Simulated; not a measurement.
# InSi15C16H: results and run times by method

The system is a supercell of composition InSi15C16H. A run at the HSE06 level (33 atoms, 1×1×1 shifted k mesh) took 13 s, on 8 threads of an Intel Xeon at 2.7 GHz, building on an earlier run. Every run below took under a minute.

Cell: 33 atoms, edges of 6.188, 6.188 and 10.129 Å, angles of 90°, 90° and 120°, 10.18 Å³ per atom. Single points with forces, run with an electronic-structure code. Settings: a 1×1×1 shifted k mesh; no spin polarisation. Hardware for each run: 8 threads of an Intel Xeon at 2.7 GHz.

| Method | Basis | Gap (eV) | Largest force (eV/Å) | Wall time | Notes |
| --- | --- | --- | --- | --- | --- |
| LDA | PAW (an earlier set), 420 eV | 3.51 | 0.298 | 3.3 s |  |
| PBE | PAW (an earlier set), 550 eV | 3.56 | 0.012 | 3.5 s |  |
| r²SCAN | PAW (an earlier set), 500 eV | 3.98 | 0.337 | 4.6 s |  |
| HSE06 | PAW (an earlier set), 420 eV | – | 0.177 | 13 s | started from an earlier run; also populations and analysis of states |

No ratio to PBE is drawn for r²SCAN or HSE06, since the runs differ in settings. At one k point in this cell, the results of HSE06 may be off.

The HSE06 run was launched with `dft run input.yaml --threads 8 --pin off --max-ram 19783MiB --backend cpu --events-out ev --progress --plain --runs-dir out`.

Times are wall-clock times, each measured once on a shared host, where other jobs can slow it. The program was a development build of December 2026, and later builds may differ in speed. Gaps lie between the cell's highest filled and lowest empty level on the k mesh. The 1×1×1 mesh is coarse, and a denser one would cost more. Results belong to these settings; their convergence is not shown here.
